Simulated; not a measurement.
# How long does CCSD(T) take for C2H5BN?

C2H5BN has 9 atoms, and is taken here with a charge of +1 and with spin multiplicity 1. A run at the CCSD(T)/def2-TZVPP level (194 basis functions) finished in 44 s, on 2 threads of an Arm Neoverse V2.

Neighbour distances include: C–N 1.50 Å, B–N 1.55 Å, C–C 1.32 Å, B–C 1.45 Å. Single points, run with an electronic-structure code. Settings: def2-TZVPP (194 functions). Hardware for each run: 2 threads of an Arm Neoverse V2.

| Method | Energy (hartree) | Correlation energy (hartree) | HOMO–LUMO gap (eV) | Wall time | Notes |
| --- | --- | --- | --- | --- | --- |
| PBE-D4 | −158.33732 | – | – | 1.8 s |  |
| r²SCAN-D4 | −158.45038 | – | – | 3.6 s |  |
| B3LYP-D4 | −158.56450 | – | – | 2.5 s |  |
| PBE0-D4 | −158.35383 | – | 6.06 | 2.4 s |  |
| ωB97M-V | −158.47557 | – | – | 7.5 s |  |
| CCSD(T) | −158.19375 | −0.65778 | – | 44 s | 4 frozen orbitals |

At the same numerical settings on the same kind of machine, r²SCAN-D4 took about 2.0 times as long as PBE-D4, ωB97M-V about 4.3 times and CCSD(T) about 25 times.

The CCSD(T) run was launched with `dft run in.yaml --threads 2 --pin off --events-out ev --progress --plain --max-ram 4352MiB`.

Each time is the wall time of a single run on a host shared with other jobs, which makes it rough. The program was a development build of December 2026, and later builds may differ in speed. Unless noted, its times include a search for a lower state from other starts. The results hold for the settings shown, and need not be converged.
